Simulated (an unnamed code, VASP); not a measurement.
# Fe2PO5: results and run times by method

The system is a crystal of composition Fe2PO5. A run at the r²SCAN level (16 atoms, 6×6×6 k mesh) finished in 59 min in VASP, with 1 MPI rank on an AMD EPYC (Zen 5).

Starting cell: 16 atoms, space group I4_1/amd, edges of 7.296 Å, angles of 137.1°, 137.1° and 62.4°, 11.13 Å³ per atom. Relaxation of cell and atoms, run with the unnamed code. Further output: populations. Settings: plane waves to 420 eV with PAW; a 4×4×4 k mesh; spin-polarised; PBE. Result: relaxed volume 11.45 Å³/atom, no gap.

Another cell: 16 atoms, space group I4_1/amd, edges of 7.282 Å, angles of 137°, 137° and 62.4°, 11.08 Å³ per atom. Single point with forces, stress and fields on a grid, computed with VASP 6.6.1. Settings: plane waves to 660 eV with PAW (Fe, O, P); a 6×6×6 k mesh; no spin polarisation. r²SCAN took 59 min with 1 MPI rank on an AMD EPYC (Zen 5). Result: no gap, pressure −19.7 GPa, largest force 0.110 eV/Å.

The time of r²SCAN includes a first step with PBE, which took 15 min.

Each step of the r²SCAN run was launched with `mpirun -np 1 vasp_std > vasp.out`.

Times are wall-clock times, each measured once on a host shared with other jobs, which makes it rough. Results belong to these settings; their convergence is not shown here.
